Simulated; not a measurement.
# C10H20CrN2O4 at 9 levels of theory: results, times and hardware

C10H20CrN2O4 has 37 atoms, and is taken here with a charge of +1 and with spin multiplicity 2. A run at the RPA@PBE/def2-SVP level (355 basis functions) finished in 8.0 s, on one NVIDIA H100 GPU and 2 threads of an AMD EPYC 7R13 (Zen 3), building on an earlier run.

Neighbour distances include: Cr–O 1.91 to 1.92 Å, Cr–N 2.09 Å, C–O 1.29 to 1.30 Å, C–C 1.41 to 1.50 Å. Single points, computed with an electronic-structure code. Settings: unrestricted; no search from other starts. Each one ran with one NVIDIA H100 GPU and 2 threads of an AMD EPYC 7R13 (Zen 3).

| Method | Basis | Energy (hartree) | Correlation energy (hartree) | Wall time | Notes |
| --- | --- | --- | --- | --- | --- |
| PBE-D4 | def2-TZVP (661 functions) | −1847.15309 | – | 6.5 s | density fitting; started from an earlier run |
| r²SCAN-D4 | def2-TZVP (661 functions) | −1847.86379 | – | 16 s | density fitting; started from an earlier run |
| HF | 6-31G (211 functions) | −1841.57516 | – | 6.5 s |  |
| BHLYP-D4 | def2-TZVP (661 functions) | −1847.82397 | – | 14 s | density fitting; started from an earlier run |
| LC-ωPBE | def2-TZVP (661 functions) | −1847.57955 | – | 21 s | density fitting; started from an earlier run |
| PBE0-D4 | def2-TZVP (661 functions) | −1847.18553 | – | 12 s | density fitting; started from an earlier run |
| B2PLYP | def2-TZVP (661 functions) | −1847.42883 | – | 25 s | 21 frozen orbitals; density fitting; started from an earlier run |
| MP2 | def2-SVP (355 functions) | −1843.93835 | −2.70591 | 5.5 s | 21 frozen orbitals; started from an earlier run |
| RPA@PBE | def2-SVP (355 functions) | −1845.35251 | −4.42120 | 8.0 s | 21 frozen orbitals; started from an earlier run |

No ratio to PBE-D4/def2-TZVP is drawn for the higher levels, because of different settings or a start from an earlier run. ⟨S²⟩ of the unrestricted determinant reaches 1.75, against 0.75 for a pure spin state.

The RPA@PBE/def2-SVP run was launched with `dft run in.yaml --threads 2 --pin off --events-out ev --progress --plain --max-ram 22528MiB --backend cuda --devices 0, --max-vram 18GiB`.

Times are wall-clock times, each measured once on a host shared with other jobs, which makes it rough. Other jobs may have used the GPU too. The program was a development build of December 2026, and later builds may differ in speed. Results belong to these settings; their convergence is not shown here.
